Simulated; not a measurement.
# C2H4ILi at 2 levels of theory: results, times and hardware

C2H4ILi has 8 atoms, and is taken here as neutral and with spin multiplicity 3, which need not be its ground state. A run at the PBE0/def2-TZVPD level (186 basis functions) finished in 16 s, on 2 threads of an Arm Neoverse V2.

Neighbour distances: Li–I 2.42 Å, C–C 1.35 Å, Li–C 2.36 to 2.37 Å, C–H 1.10 Å. Single point, computed with an electronic-structure code. Settings: def2-TZVPD (186 functions); unrestricted; core potential. PBE0 took 16 s on 2 threads of an Arm Neoverse V2. Result: energy −383.68212 hartree.

Another geometry was used too. Neighbour distances: Li–I 2.52 Å, C–C 1.32 Å, Li–C 2.38 to 2.39 Å, C–H 1.08 Å. Single point, run with an electronic-structure code. Settings: def2-SVP (83 functions); unrestricted; no search from other starts; core potential. r²SCAN-D4 took 6.3 s on 2 threads of an Arm Neoverse V2. Result: energy −383.74256 hartree.

The PBE0/def2-TZVPD run was launched with `dft run input.yaml --threads 2 --pin off --max-ram 4350MiB --events-out events.jsonl --progress --plain --runs-dir runs`.

Each time is the wall time of a single run on a host shared with other jobs, which makes it rough. The times of the program are those of a development build of December 2026. Unless noted, its times include a search for a lower state from other starts. The results hold for the settings shown, and need not be converged.
